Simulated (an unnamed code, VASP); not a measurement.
# What r²SCAN cost for RuSb2

The system is a periodic cell of composition RuSb2. A relaxation of cell and atoms at the r²SCAN+rVV10 level (6 atoms, 6×6×4 k mesh) needed 1.7 h in VASP, with 1 MPI rank on an AMD EPYC (Zen 5).

Starting cell: 6 atoms, edges of 4.403, 4.403 and 8.838 Å, angles of 117.9°, 117.9° and 62.9°, 21.27 Å³ per atom. Relaxation of cell and atoms, run with VASP 6.6.1. Settings: plane waves to 550 eV with PAW (Ru_pv, Sb); a 6×6×4 k mesh; no spin polarisation. r²SCAN+rVV10 took 1.7 h with 1 MPI rank on an AMD EPYC (Zen 5). Result: relaxed volume 21.47 Å³/atom, no gap.

The time of r²SCAN+rVV10 includes a first relaxation with PBE, which took 16 min.

Starting cell: 6 atoms, space group P1, edges of 4.435, 4.379 and 8.740 Å, angles of 117.8°, 117.2° and 63.2°, 21.21 Å³ per atom. Relaxation of cell and atoms, computed with the unnamed code. Settings: plane waves to 420 eV with PAW; a 6×6×2 k mesh; no spin polarisation; PBEsol. Result: relaxed volume 21.27 Å³/atom, no gap.

Each step of the r²SCAN+rVV10 run was launched with `mpirun -np 1 vasp_std > vasp.out`.

Times are wall-clock times, each measured once on a shared host, where other jobs can slow it. The unnamed code was a development build of December 2026. The results hold for the settings shown, and need not be converged.
